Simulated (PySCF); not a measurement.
# What LC-ωPBE and PBE0 cost for C4H6O2

C4H6O2 (SMILES C=C(O)C(=C)O) has 12 atoms, and is taken here as neutral and with spin multiplicity 1. A run at the PBE0-D3(BJ)/def2-TZVP level (222 basis functions) finished in 5.1 s in PySCF, on 1 thread of an AMD EPYC 9R45 (Zen 5).

Neighbour distances: C–O 1.35 Å, C–C 1.34 to 1.48 Å, O–H 0.96 Å, C–H 1.09 Å. Single points, run with PySCF 2.14.0 (with in-house routines). Settings: def2-TZVP (222 functions); density fitting. Each one ran with 1 thread of an AMD EPYC 9R45 (Zen 5).

| Method | Energy (hartree) | HOMO–LUMO gap (eV) | Wall time |
| --- | --- | --- | --- |
| LC-ωPBE | −306.36091 | 10.63 | 12 s |
| PBE0-D3(BJ) | −306.22112 | 5.85 | 5.1 s |

Times are wall-clock times, each measured once on a host shared with other jobs, which makes it rough. The results hold for the settings shown, and need not be converged.
